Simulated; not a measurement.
# What PBE and HSE06 cost for Mo18S37

The system is a supercell of composition Mo18S37 with a charge of −2 per cell. A run at the HSE06 level (55 atoms, 1×1×1 shifted k mesh) finished in 3.5 min, on 8 threads of an Arm Neoverse V2, building on an earlier run.

Cell: 55 atoms, edges of 9.367, 9.367 and 12.083 Å, angles of 90°, 90° and 120°, 16.69 Å³ per atom. Single points with forces, run with an electronic-structure code. Settings: a 1×1×1 shifted k mesh; no spin polarisation. Hardware for each run: 8 threads of an Arm Neoverse V2.
- LDA (plane waves to 420 eV with PAW (an earlier set)): 12 s; gap 0.47 eV, largest force 0.429 eV/Å
- PBE (plane waves to 550 eV with PAW (an earlier set)): 21 s; gap 0.51 eV, largest force 0.028 eV/Å
- r²SCAN (plane waves to 500 eV with PAW (an earlier set)): 25 s; gap 0.57 eV, largest force 0.259 eV/Å
- HSE06 (plane waves to 420 eV with PAW (an earlier set); started from an earlier run; also populations and analysis of states): 3.5 min; largest force 0.591 eV/Å

No ratio to PBE is drawn for r²SCAN or HSE06, since the runs differ in settings. At one k point in this cell, the results of HSE06 may be off.

The HSE06 run was launched with `dft run input.yaml --threads 8 --pin off --max-ram 18841MiB --backend cpu --events-out ev --progress --plain --runs-dir out`.

Each time is the wall time of a single run on a shared host, where other jobs can slow it. The times of the program are those of a development build of December 2026. Gaps lie between the cell's highest filled and lowest empty level on the k mesh. The 1×1×1 mesh is coarse, and a denser one would cost more. The results hold for the settings shown, and need not be converged.
